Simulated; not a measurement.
# What PBE0 and CCSD(T) cost for CH6FSi2

CH6FSi2 has 10 atoms, and is taken here with a charge of +1 and with spin multiplicity 1. A run at the CCSD(T)/def2-SVP level (94 basis functions) needed 3.9 s, on 2 threads of an Arm Neoverse V2.

Neighbour distances include: Si–Si 2.72 Å, Si–F 1.84 Å, Si–C 1.88 Å, Si–H 1.47 Å. Single points, run with an electronic-structure code. Each run used 2 threads of an Arm Neoverse V2.
- PBE0 (def2-TZVPD, 217 functions; also forces): 6.9 s; energy −720.00678 hartree, HOMO–LUMO gap 7.65 eV
- MP2 (def2-TZVPP, 230 functions; 12 frozen orbitals): 4.2 s; energy −719.20359 hartree, correlation energy −0.64830 hartree
- CCSD(T) (def2-SVP, 94 functions; 12 frozen orbitals): 3.9 s; energy −718.74485 hartree, correlation energy −0.56909 hartree

No ratio to PBE0/def2-TZVPD is drawn for MP2/def2-TZVPP or CCSD(T)/def2-SVP, since the runs differ in settings.

The CCSD(T)/def2-SVP run was launched with `dft run input.yaml --threads 2 --pin off --max-ram 4350MiB --events-out events.jsonl --progress --plain --runs-dir runs`.

Times are wall-clock times, each measured once on a host shared with other jobs, which makes it rough. The times of the program are those of a development build of December 2026. Unless noted, its times include a search for a lower state from other starts. Results belong to these settings; their convergence is not shown here.
